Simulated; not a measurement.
Timings for AlS: PBE, CCSD(T) and more

AlS has 2 atoms, and is taken here with a charge of +1 and with spin multiplicity 1. A run at the CCSD(T)/def2-QZVPP level (140 basis functions) finished in 28 s, on 1 thread of an Arm Neoverse V1. Every run below took under five minutes.

Neighbour distances: Al–S 2.03 Å. Single points, run with an electronic-structure code.

Method    Basis                       Energy (hartree)  Correlation energy (hartree)  Wall time  Hardware                   Notes
BLYP      def2-QZVPP (140 functions)  −640.32986        –                             37 s       1 thread, Arm Neoverse V1  unrestricted
PBE       def2-QZVPP (140 functions)  −640.00632        –                             34 s       1 thread, Arm Neoverse V1  unrestricted
B97M-V    def2-QZVPP (140 functions)  −640.14352        –                             1.7 min    1 thread, Arm Neoverse V1  unrestricted
r²SCAN    def2-QZVPP (140 functions)  −640.25390        –                             85 s       1 thread, Arm Neoverse V1  unrestricted
HF        def2-QZVPP (140 functions)  −639.19629        –                             16 s       1 thread, Arm Neoverse V1  unrestricted
B3LYP     def2-QZVPP (140 functions)  −640.34661        –                             60 s       1 thread, Arm Neoverse V1  unrestricted
PBE0      def2-QZVPP (140 functions)  −640.05464        –                             28 s       1 thread, Arm Neoverse V1  unrestricted
ωB97M-V   def2-QZVPP (140 functions)  −640.27147        –                             76 s       1 thread, Arm Neoverse V1  unrestricted
B2PLYP    def2-QZVPP (140 functions)  −640.07172        –                             46 s       1 thread, Arm Neoverse V1  10 frozen orbitals; unrestricted
MP2       6-31G (26 functions)        −640.48562        −0.09490                      0.27 s     1 thread, AMD EPYC 9B14    10 frozen orbitals; density fitting; scalar-relativistic
RPA@PBE   6-31G (26 functions)        −639.18932        −0.16808                      3.9 s      1 thread, AMD EPYC 9B14    10 frozen orbitals; unrestricted
CCSD(T)   def2-QZVPP (140 functions)  −639.40911        −0.27202                      28 s       1 thread, Arm Neoverse V1  10 frozen orbitals
CCSDT(Q)  6-31G (26 functions)        −639.14723        −0.11816                      1.5 s      1 thread, AMD EPYC 9B14    10 frozen orbitals
CCSDTQ    6-31G (26 functions)        −639.14695        −0.11788                      3.4 s      1 thread, AMD EPYC 9B14    10 frozen orbitals
full CI   6-31G (26 functions)        −639.14678        –                             3.8 s      1 thread, AMD EPYC 9B14    10 frozen orbitals

On like hardware and at like settings, full CI/6-31G took about 1.1 times as long as CCSDTQ/6-31G. ⟨S²⟩ of the unrestricted determinant reaches 1.02, against 0.00 for a pure spin state. The T1 diagnostic reaches 0.048, so coupled cluster is less dependable here than usual.

The CCSD(T)/def2-QZVPP run was launched with:
    dft run in.yaml --threads 1 --pin off --events-out ev --progress --plain --max-ram 2393MiB

Each time is the wall time of a single run on a host shared with other jobs, which makes it rough. The program was a development build of December 2026, and later builds may differ in speed. Unless noted, its times include a search for a lower state from other starts. The results hold for the settings shown, and need not be converged.
